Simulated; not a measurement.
# What r²SCAN and CCSD(T) cost for C3H4ClNOSi

C3H4ClNOSi (SMILES [SiH3]c1cnc(Cl)o1) has 11 atoms, and is taken here as neutral and with spin multiplicity 1. A run at the CCSD(T)/def2-SVP level (126 basis functions) finished in 29 s, on 2 threads of an Arm Neoverse V2. Every run below took under a minute.

Neighbour distances include: C–Cl 1.70 Å, Si–C 1.87 Å, C–O 1.34 to 1.39 Å, C–N 1.29 to 1.38 Å. Single points, run with an electronic-structure code. Hardware for each run: 2 threads of an Arm Neoverse V2.
- MP2 (def2-TZVPP, 295 functions; 15 frozen orbitals): 15 s; energy −994.96737 hartree, correlation energy −1.20529 hartree
- CCSD(T) (def2-SVP, 126 functions; 15 frozen orbitals): 29 s; energy −994.25765 hartree, correlation energy −1.04222 hartree

No cost ratio is given, since the runs differ in settings.

Another geometry was used too. Neighbour distances include: C–Cl 1.68 Å, Si–C 1.88 Å, C–O 1.34 to 1.37 Å, C–N 1.29 to 1.36 Å. Single point, run with an electronic-structure code. Settings: def2-SVP (126 functions); no search from other starts. r²SCAN-D4 took 3.3 s on 2 threads of an Arm Neoverse V2. Result: energy −995.75909 hartree, HOMO–LUMO gap 4.89 eV.

The CCSD(T)/def2-SVP run was launched with `dft run input.yaml --threads 2 --pin off --max-ram 5220MiB --events-out events.jsonl --progress --plain --runs-dir runs`.

Each time is the wall time of a single run on a shared host, where other jobs can slow it. The times of the program are those of a development build of December 2026. Unless noted, its times include a search for a lower state from other starts. Results belong to these settings; their convergence is not shown here.
